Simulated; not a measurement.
NaAsH2: results and run times by method

NaAsH2 has 4 atoms, and is taken here as neutral and with spin multiplicity 3, which need not be its ground state. A run at the CCSD(T)/def2-QZVPP level (207 basis functions) needed 13 min, on 1 thread of an AMD EPYC 7B13 (Zen 3).

Neighbour distances: As–H 1.52 to 1.53 Å. No bond of normal length joins AsH2 and Na, which come within 3.82 Å. Single points, run with an electronic-structure code.

Method   Basis                       Energy (hartree)  Correlation energy (hartree)  Wall time  Hardware                                            Notes
BLYP     def2-QZVPP (207 functions)  −2399.42092       –                             6.5 s      1 thread, AMD EPYC 7B13 (Zen 3)                     unrestricted
PBE      def2-QZVPP (207 functions)  −2398.91555       –                             6.0 s      1 thread, AMD EPYC 7B13 (Zen 3)                     unrestricted
B97M-V   def2-QZVPP (207 functions)  −2398.91510       –                             19 s       1 thread, AMD EPYC 7B13 (Zen 3)                     unrestricted
r²SCAN   def2-QZVPP (207 functions)  −2399.32838       –                             11 s       1 thread, AMD EPYC 7B13 (Zen 3)                     unrestricted
HF       def2-QZVPP (207 functions)  −2397.24456       –                             6.0 s      1 thread, AMD EPYC 7B13 (Zen 3)                     unrestricted
B3LYP    def2-QZVPP (207 functions)  −2399.43300       –                             8.5 s      1 thread, AMD EPYC 7B13 (Zen 3)                     unrestricted
PBE0     def2-QZVPP (207 functions)  −2398.99428       –                             8.5 s      1 thread, AMD EPYC 7B13 (Zen 3)                     unrestricted
ωB97M-V  def2-QZVPP (207 functions)  −2399.21361       –                             23 s       1 thread, AMD EPYC 7B13 (Zen 3)                     unrestricted
B2PLYP   def2-QZVPP (207 functions)  −2398.83451       –                             14 s       1 thread, AMD EPYC 7B13 (Zen 3)                     19 frozen orbitals; unrestricted
CCSD(T)  def2-TZVPP (108 functions)  −2397.34982       −0.16236                      6.0 s      1 × NVIDIA H100 + 2 threads, AMD EPYC 7R13 (Zen 3)  19 frozen orbitals; restricted open-shell
CCSD(T)  def2-QZVPP (207 functions)  −2397.41074       −0.17090                      13 min     1 thread, AMD EPYC 7B13 (Zen 3)                     19 frozen orbitals; restricted open-shell

No ratio to PBE/def2-QZVPP is drawn for the higher levels, because of different hardware or settings or searches for a lower state.

The CCSD(T)/def2-QZVPP run was launched with:
    dft run in.yaml --threads 1 --pin off --events-out ev --progress --plain --max-ram 2393MiB

Each time is the wall time of a single run on a shared host, where other jobs can slow it. Other jobs may have used the GPU too. The times of the program are those of a development build of December 2026. Unless noted, its times include a search for a lower state from other starts. The results hold for the settings shown, and need not be converged.
